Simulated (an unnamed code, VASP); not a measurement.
The cost of calculations on Ru6

The system is an interface cell of composition Ru6. A relaxation of the atoms and part of the cell at the r²SCAN level (6 atoms, 21×21×6 k mesh) needed 3.2 min in the unnamed code, on 4 threads of an Intel Xeon Platinum 8259CL (Cascade Lake).

Starting cell: 6 atoms, edges of 2.703, 2.703 and 12.811 Å, angles of 90°, 90° and 120°. Relaxation of the atoms and part of the cell, computed with the unnamed code. Further output: fields on a grid. Settings: plane waves to 500 eV with PAW (an earlier set); a 21×21×6 k mesh; no spin polarisation. r²SCAN took 3.2 min on 4 threads of an Intel Xeon Platinum 8259CL (Cascade Lake). Result: no gap.

Another structure of this composition: 6 atoms, edges of 2.720, 2.720 and 12.890 Å, angles of 90°, 90° and 120°. Single point with forces and stress, computed with VASP 6.6.1. Settings: plane waves to 400 eV with PAW (Ru_pv); a 21×21×6 k mesh; no spin polarisation; PBE. Result: no gap.

The r²SCAN run was launched with:
    dft run input.yaml --threads 4 --pin off --max-ram 10240MiB --backend cpu --events-out ev --progress --plain --runs-dir out

Times are wall-clock times, each measured once on a host shared with other jobs, which makes it rough. The times of the unnamed code are those of a development build of December 2026. The results hold for the settings shown, and need not be converged.
